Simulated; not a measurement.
What PBE and CCSD(T) cost for Na7H6

Na7H6 has 13 atoms, and is taken here as neutral and with spin multiplicity 2. A run at the CCSD(T)/def2-SVP level (135 basis functions) needed 6.1 min, on 4 threads of an Arm Neoverse V1, building on an earlier run. Every run below took under ten minutes.

Neighbour distances: Na–Na 3.05 to 3.75 Å, Na–H 2.03 to 2.39 Å. Single points, run with an electronic-structure code. Settings: unrestricted; no search from other starts; started from an earlier run. Hardware for each run: 4 threads of an Arm Neoverse V1.

Method     Basis                      Energy (hartree)  Correlation energy (hartree)  Dipole (D)  Wall time  Notes
PBE-D4     def2-TZVP (260 functions)  −1138.83664       –                             3.64        13 s       also forces
B97M-V     def2-TZVP (260 functions)  −1139.44074       –                             –           62 s
r²SCAN-D4  def2-TZVP (260 functions)  −1139.45245       –                             –           29 s
PBE0-D4    def2-TZVP (260 functions)  −1138.94681       –                             –           24 s
MP2        def2-TZVP (260 functions)  −1137.77516       −1.30828                      –           20 s       7 frozen orbitals
CCSD(T)    def2-SVP (135 functions)   −1136.25272       −0.19981                      –           6.1 min    7 frozen orbitals

No ratio to PBE-D4/def2-TZVP is drawn for the higher levels, since the runs differ in settings.

The CCSD(T)/def2-SVP run was launched with:
    dft run in.yaml --threads 4 --pin off --events-out ev --progress --plain --max-ram 4787MiB

Times are wall-clock times, each measured once on a host shared with other jobs, which makes it rough. The program was a development build of December 2026, and later builds may differ in speed. Results belong to these settings; their convergence is not shown here.
